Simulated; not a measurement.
# The cost of calculations on GeSiH4Cl

GeSiH4Cl (SMILES [SiH2+][GeH2][Cl]) has 7 atoms, and is taken here with a charge of +1 and with spin multiplicity 1. A run at the r²SCAN-D4/def2-SVP level (88 basis functions) took 1.4 s, on 1 thread of an Intel Xeon 6975P-C (Granite Rapids). Every run below took under ten seconds.

Neighbour distances: Ge–Cl 2.07 Å, Ge–Si 2.45 Å, Ge–H 1.51 Å, Si–H 1.47 Å. Single points, computed with an electronic-structure code. Hardware for each run: 1 thread of an Intel Xeon 6975P-C (Granite Rapids).

| Method | Basis | Energy (hartree) | HOMO–LUMO gap (eV) | Wall time | Notes |
| --- | --- | --- | --- | --- | --- |
| r²SCAN-D4 | def2-SVP (88 functions) | −2828.23033 | 2.28 | 1.4 s | no search from other starts |
| HF | STO-3G (40 functions) | −2794.10880 | – | 0.22 s |  |

No ratio is drawn from the two times, since the runs differ in settings.

The r²SCAN-D4/def2-SVP run was launched with `dft run input.yaml --threads 1 --pin off --max-ram 2610MiB --events-out events.jsonl --progress --plain --runs-dir runs`.

Times are wall-clock times, each measured once on a shared host, where other jobs can slow it. The times of the program are those of a development build of December 2026. Unless noted, its times include a search for a lower state from other starts. The results hold for the settings shown, and need not be converged.
